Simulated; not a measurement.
# The cost of calculations on C3H4F

C3H4F has 8 atoms, and is taken here as neutral and with spin multiplicity 2. A run at the MP2/def2-SVP level (76 basis functions) finished in 1.1 s, on 1 thread of an Arm Neoverse V1. Every run below took under a minute.

Neighbour distances: C–F 1.34 Å, C–C 1.32 to 1.46 Å, C–H 1.10 to 1.11 Å. Single points, computed with an electronic-structure code. Settings: def2-SVP (76 functions); unrestricted. Each run used 1 thread of an Arm Neoverse V1.
- PBE: 2.8 s; energy −216.04285 hartree
- r²SCAN: 5.7 s; energy −216.17943 hartree
- HF: 0.82 s; energy −215.11335 hartree
- B3LYP: 3.3 s; energy −216.29624 hartree
- ωB97M-V: 15 s; energy −216.20118 hartree
- MP2 (4 frozen orbitals): 1.1 s; energy −215.66027 hartree, correlation energy −0.54691 hartree

No ratio to PBE is drawn for the higher levels, because of searches for a lower state. ⟨S²⟩ of the unrestricted determinant reaches 0.95, against 0.75 for a pure spin state.

The MP2 run was launched with `dft run job.yaml --threads 1 --pin off --max-ram 3480MiB --events-out events.jsonl --progress --plain --runs-dir runs`.

Each time is the wall time of a single run on a shared host, where other jobs can slow it. The program was a development build of December 2026, and later builds may differ in speed. Unless noted, its times include a search for a lower state from other starts. The results hold for the settings shown, and need not be converged.
